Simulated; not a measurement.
Timings for GaSiH: PBE, CCSD(T) and more

GaSiH has 3 atoms, and is taken here as neutral and with spin multiplicity 5, which need not be its ground state. A run at the CCSD(T)/def2-QZVPP level (189 basis functions) needed 93 s, on 1 thread of an Arm Neoverse V1.

Neighbour distances: Ga–Si 2.30 Å, Ga–H 1.58 Å. Single points, run with an electronic-structure code. Settings: def2-QZVPP (189 functions). Each run used 1 thread of an Arm Neoverse V1.

Method   Energy (hartree)  Correlation energy (hartree)  Wall time  Notes
BLYP     −2214.87317       –                             28 s       unrestricted
PBE      −2214.36647       –                             26 s       unrestricted
B97M-V   −2214.34867       –                             77 s       unrestricted
r²SCAN   −2214.76722       –                             48 s       unrestricted
HF       −2212.65966       –                             30 s       unrestricted
B3LYP    −2214.86580       –                             59 s       unrestricted
PBE0     −2214.42669       –                             53 s       unrestricted
ωB97M-V  −2214.66100       –                             95 s       unrestricted
B2PLYP   −2214.25537       –                             45 s       19 frozen orbitals; unrestricted
CCSD(T)  −2212.81460       −0.15929                      93 s       19 frozen orbitals; restricted open-shell

No ratio to PBE is drawn for the higher levels, because of different settings or searches for a lower state.

The CCSD(T) run was launched with:
    dft run in.yaml --threads 1 --pin off --events-out ev --progress --plain --max-ram 2393MiB

Times are wall-clock times, each measured once on a shared host, where other jobs can slow it. The times of the program are those of a development build of December 2026. Unless noted, its times include a search for a lower state from other starts. Results belong to these settings; their convergence is not shown here.
